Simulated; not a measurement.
# How long does PBE0 take for Si5O5?

Si5O5 has 10 atoms, and is taken here as neutral and with spin multiplicity 1. A run at the PBE0-D4/def2-TZVP level (340 basis functions) needed 11 s, on 4 threads of an Arm Neoverse V2.

Neighbour distances: Si–O 1.63 to 1.89 Å. Single points, run with an electronic-structure code. Settings: def2-TZVP (340 functions); no search from other starts. Hardware for each run: 4 threads of an Arm Neoverse V2.
- PBE-D4 (started from an earlier run): 6.0 s; energy −1822.99389 hartree, HOMO–LUMO gap 0.19 eV
- LC-ωPBE (started from an earlier run): 8.0 s; energy −1823.32712 hartree, HOMO–LUMO gap 5.43 eV
- PBE0-D4: 11 s; energy −1823.08632 hartree, HOMO–LUMO gap 1.40 eV

No ratio to PBE-D4 is drawn for LC-ωPBE or PBE0-D4, because of different settings or a start from an earlier run.

The PBE0-D4 run was launched with `dft run in.yaml --threads 4 --pin off --events-out ev --progress --plain --max-ram 6963MiB`.

Each time is the wall time of a single run on a host shared with other jobs, which makes it rough. The program was a development build of December 2026, and later builds may differ in speed. Results belong to these settings; their convergence is not shown here.
